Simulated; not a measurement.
# How long does PBE0 take for CdCl4?

CdCl4 has 5 atoms, and is taken here with a charge of −2 and with spin multiplicity 3, which need not be its ground state. A run at the PBE0-D4/def2-TZVPD level (224 basis functions) needed 94 s, on 4 threads of an Arm Neoverse V1.

Neighbour distances: Cd–Cl 2.54 Å. Single points, run with an electronic-structure code. Settings: def2-TZVPD (224 functions); unrestricted; no search from other starts; core potential. Hardware for each run: 4 threads of an Arm Neoverse V1.

| Method | Energy (hartree) | Wall time | Notes |
| --- | --- | --- | --- |
| PBE-D4 | −2007.97725 | 47 s | started from an earlier run |
| PBE0-D4 | −2008.08620 | 94 s |  |

No cost ratio is given, since the runs differ in settings. The highest filled level lies above zero in at least one run, where the extra charge is then held only by the finite basis.

The PBE0-D4 run was launched with `dft run in.yaml --threads 4 --pin off --events-out ev --progress --plain --max-ram 3916MiB`.

Each time is the wall time of a single run on a shared host, where other jobs can slow it. The program was a development build of December 2026, and later builds may differ in speed. Results belong to these settings; their convergence is not shown here.
